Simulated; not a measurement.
# The cost of calculations on FeIn26P27

The system is a supercell of composition FeIn26P27 with a charge of −1 per cell. A run at the HSE06 level (54 atoms, 1×1×1 shifted k mesh) needed 2.2 min, on one NVIDIA H100 GPU and 2 threads of an AMD EPYC 7R13 (Zen 3), building on an earlier run. Every run below took under five minutes.

Cell: 54 atoms, edges of 12.533 Å, angles of 60°, 25.78 Å³ per atom. Single points with forces, computed with an electronic-structure code. Settings: no spin polarisation. Each one ran with one NVIDIA H100 GPU and 2 threads of an AMD EPYC 7R13 (Zen 3).

| Method | Basis | k mesh | Gap (eV) | Largest force (eV/Å) | Wall time | Notes |
| --- | --- | --- | --- | --- | --- | --- |
| PBE | PAW (an earlier set), 420 eV | 2×2×2 shifted | 0.29 | 0.008 | 16 s | started from an earlier run; also populations and analysis of states |
| r²SCAN | PAW (an earlier set), 500 eV | 2×2×2 shifted | 0.24 | 0.228 | 8.6 s |  |
| HSE06 | PAW (an earlier set), 420 eV | 1×1×1 shifted | – | 1.120 | 2.2 min | started from an earlier run; also populations and analysis of states |

No ratio to PBE is drawn for r²SCAN or HSE06, since the runs differ in settings. At one k point in this cell, the results of HSE06 may be off.

Each time is the wall time of a single run on a host shared with other jobs, which makes it rough. Other jobs may have used the GPU too. The times of the program are those of a development build of December 2026. Gaps lie between the cell's highest filled and lowest empty level on the k mesh. The results hold for the settings shown, and need not be converged.
